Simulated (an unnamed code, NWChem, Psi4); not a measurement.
What PBE and CCSD(T) cost for AgCl

AgCl (SMILES [Cl][Ag]) has 2 atoms, and is taken here as neutral and with spin multiplicity 1. A run at the CCSD(T)/def2-TZVPP level (98 basis functions) finished in 11 s in the unnamed code, on 1 thread of an Arm Neoverse V2.

Neighbour distances: Ag–Cl 2.29 Å. Single points, computed with the unnamed code.

Method          Basis                      Energy (hartree)  Correlation energy (hartree)  HOMO–LUMO gap (eV)  Wall time  Hardware                   Notes
PBE             def2-TZVPP (98 functions)  −607.05852        –                             2.29                3.9 s      1 thread, Arm Neoverse V2  core potential
SVWN5           def2-TZVPP (98 functions)  −605.49728        –                             2.24                2.4 s      1 thread, Arm Neoverse V2  core potential
r²SCAN          def2-TZVPP (98 functions)  −607.25152        –                             2.76                8.1 s      1 thread, Arm Neoverse V2  core potential
HF              def2-TZVPP (98 functions)  −605.67245        –                             9.89                1.6 s      1 thread, Arm Neoverse V2  core potential
B3LYP           def2-TZVPP (98 functions)  −607.30375        –                             3.79                5.1 s      1 thread, Arm Neoverse V2  core potential
BHLYP           def2-TZVPP (98 functions)  −607.14024        –                             6.18                6.0 s      1 thread, Arm Neoverse V2  core potential
PBE0            def2-TZVPP (98 functions)  −607.07786        –                             4.37                5.1 s      1 thread, Arm Neoverse V2  core potential
B2PLYP          STO-3G (36 functions)      −5603.07757       –                             –                   5.4 s      1 thread, Arm Neoverse V1  19 frozen orbitals
MP2             def2-TZVPP (98 functions)  −606.52258        −0.85013                      –                   1.8 s      1 thread, Arm Neoverse V2  5 frozen orbitals; core potential
SC-NEVPT2(8,8)  def2-TZVP (77 functions)   −606.31653        –                             –                   15 s       1 thread, Arm Neoverse V1  core potential
CCSD(T)         def2-TZVPP (98 functions)  −606.53365        −0.86120                      –                   11 s       1 thread, Arm Neoverse V2  5 frozen orbitals; core potential
CCSDT           STO-3G (36 functions)      −5601.23895       −0.08226                      –                   2.3 s      1 thread, Arm Neoverse V1  19 frozen orbitals
CCSDT(Q)        STO-3G (36 functions)      −5601.23923       −0.08255                      –                   2.5 s      1 thread, Arm Neoverse V1  19 frozen orbitals
full CI         STO-3G (36 functions)      −5601.23915       –                             –                   15 s       1 thread, Arm Neoverse V1  19 frozen orbitals

At the same numerical settings on the same kind of machine, r²SCAN/def2-TZVPP took about 2.1 times as long as PBE/def2-TZVPP, PBE0/def2-TZVPP about 1.3 times and MP2/def2-TZVPP about 0.46 times. A ratio under one can come from fewer iterations or a quieter host. No ratio to PBE/def2-TZVPP is drawn for some of the others, since the runs differ in hardware or settings. MP2/def2-TZVPP gives 99 % of the correlation energy of CCSD(T)/def2-TZVPP.

Neighbour distances at the start: Ag–Cl 2.27 Å. Geometry optimisations, run with the unnamed code. Settings: def2-TZVPP (98 functions); core potential. Each one ran with 8 threads of an Arm Neoverse N1.

Method   Energy (hartree)  Correlation energy (hartree)  Dipole (D)  Wall time  Notes
PBE      −607.05853        –                             4.85        2.2 s
r²SCAN   −607.25156        –                             5.28        4.3 s
B3LYP    −607.30382        –                             5.37        3.3 s
MP2      −606.52276        −0.85169                      –           3.9 s      5 frozen orbitals
CCSD(T)  −606.53365        −0.86107                      –           46 s       5 frozen orbitals; no search from other starts

No ratio to PBE is drawn for the higher levels, because of different settings or possibly different numbers of steps.

Neighbour distances: Ag–Cl 2.29 Å. Single points, computed with Psi4 1.11. Settings: def2-TZVPP (98 functions); core potential.

Method      Energy (hartree)  Correlation energy (hartree)  HOMO–LUMO gap (eV)  Dipole (D)  Notes
PBE         −607.05852        –                             2.29                4.86        also forces
r²SCAN      −607.25132        –                             2.76                5.33        also forces
HF          −605.67245        –                             9.89                7.01
B3LYP       −607.30375        –                             3.79                5.31        also forces
DSD-PBEP86  −606.77729        –                             –                   –           5 frozen orbitals; density fitting for correlation
MP2         −606.52258        −0.85013                      –                   –           5 frozen orbitals
MP3         −606.49875        −0.82630                      –                   –           5 frozen orbitals
CCSD(T)     −606.53365        −0.86120                      –                   –           5 frozen orbitals

MP2 gives 99 % of the correlation energy of CCSD(T).

The geometry is the same as just above. Single points, run with NWChem 7.3.0. Settings: core potential.

Method   Basis                              Energy (hartree)  Correlation energy (hartree)  HOMO–LUMO gap (eV)  Dipole (D)  Notes
PBE      def2-TZVPP (98 functions)          −607.05852        –                             2.29                4.86        also forces
r²SCAN   def2-TZVPP (98 functions)          −607.25152        –                             2.76                5.33        also forces
HF       def2-TZVPP (98 functions)          −605.67245        –                             9.89                7.01        also forces
PBE0     def2-TZVPP (98 functions)          −607.07786        –                             –                   5.60        also forces
B2PLYP   def2-TZVPP (98 functions)          −607.01993        –                             –                   –           5 frozen orbitals
MP2      def2-TZVPP (98 functions)          −606.52258        −0.85013                      –                   –           5 frozen orbitals; also forces
MP3      cc-pVDZ/cc-pVDZ-PP (56 functions)  −606.17446        −0.57092                      –                   –           5 frozen orbitals; unrestricted
CCSD(T)  def2-TZVPP (98 functions)          −606.53365        −0.86120                      –                   –           5 frozen orbitals

MP2/def2-TZVPP gives 99 % of the correlation energy of CCSD(T)/def2-TZVPP.

The CCSD(T)/def2-TZVPP (unnamed code, single point) run was launched with:
    dft run run.yaml --threads 1 --pin off --max-ram 3480MiB --events-out events.jsonl --progress --plain --runs-dir runs

Each time is the wall time of a single run on a shared host, where other jobs can slow it. The times of the unnamed code are those of a development build of December 2026. Unless noted, its times include a search for a lower state from other starts. Results belong to these settings; their convergence is not shown here.
